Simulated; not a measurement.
# Timings for CuCdCl3: PBEsol and r²SCAN

The system is a crystal of composition CuCdCl3. A relaxation of cell and atoms at the r²SCAN+rVV10 level (5 atoms, 8×8×8 k mesh) took 2.1 min, on 2 threads of an Intel Xeon 6975P-C (Granite Rapids). Every run below took under five minutes.

Starting cell: 5 atoms, space group R3m, edges of 9.492 Å, angles of 23.2°, 23.26 Å³ per atom. Relaxation of cell and atoms, computed with an electronic-structure code. Settings: plane waves to 500 eV with PAW; an 8×8×8 k mesh; no spin polarisation. r²SCAN+rVV10 took 2.1 min on 2 threads of an Intel Xeon 6975P-C (Granite Rapids). Result: relaxed volume 22.33 Å³/atom, gap 0.49 eV.

Starting cell: 10 atoms, space group P1, edges of 9.601, 9.553 and 19.066 Å, angles of 23.2°, 22.9° and 22.9°, 23.44 Å³ per atom. Relaxation of cell and atoms, computed with an electronic-structure code. Further output: fields on a grid. Settings: plane waves to 420 eV with PAW; a 6×6×4 k mesh; no spin polarisation. PBEsol took 2.8 min on 2 threads of an Intel Xeon 6975P-C (Granite Rapids). Result: relaxed volume 23.28 Å³/atom, gap 0.28 eV.

The r²SCAN+rVV10 run was launched with `dft run input.yaml --threads 2 --pin off --max-ram 2211MiB --backend cpu --events-out ev --progress --plain --runs-dir out`.

Times are wall-clock times, each measured once on a host shared with other jobs, which makes it rough. The program was a development build of December 2026, and later builds may differ in speed. Gaps are read on the k mesh, which can miss the band edges. The results hold for the settings shown, and need not be converged.
